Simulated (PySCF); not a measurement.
# C3H3Ag at 7 levels of theory: results, times and hardware

C3H3Ag has 7 atoms, and is taken here as neutral and with spin multiplicity 1. A run at the B3LYP-D3(BJ)/ma-def2-TZVP level (167 basis functions) took 9.0 s in PySCF, on 1 thread of an Arm Neoverse N1.

Neighbour distances: Ag–C 2.12 Å, C–C 1.22 to 1.43 Å, C–H 1.07 to 1.10 Å. Single points, run with PySCF 2.14.0 (with in-house routines). Settings: ma-def2-TZVP (167 functions); density fitting; core potential. Each run used 1 thread of an Arm Neoverse N1.

| Method | Energy (hartree) | HOMO–LUMO gap (eV) | Dipole (D) | Wall time |
| --- | --- | --- | --- | --- |
| BLYP-D3(BJ) | −263.00742 | 2.04 | 1.72 | 28 s |
| BP86-D3(BJ) | −263.19110 | 2.14 | 1.91 | 29 s |
| M06-L | −263.15584 | 2.47 | 2.59 | 34 s |
| HF | −261.40862 | 7.35 | 5.03 | 3.3 s |
| B3LYP-D3(BJ) | −263.13658 | 3.22 | 2.49 | 9.0 s |
| BHandHLYP | −262.88861 | 4.92 | 3.54 | 8.6 s |
| PBE0-D3(BJ) | −262.91739 | 3.61 | 2.97 | 9.0 s |

On like hardware and at like settings, PBE0-D3(BJ) took about 0.32 times as long as BLYP-D3(BJ). A ratio under one can come from fewer iterations or a quieter host. No ratio to BLYP-D3(BJ) is drawn for M06-L, since the runs differ in settings.

Times are wall-clock times, each measured once on a shared host, where other jobs can slow it. Results belong to these settings; their convergence is not shown here.
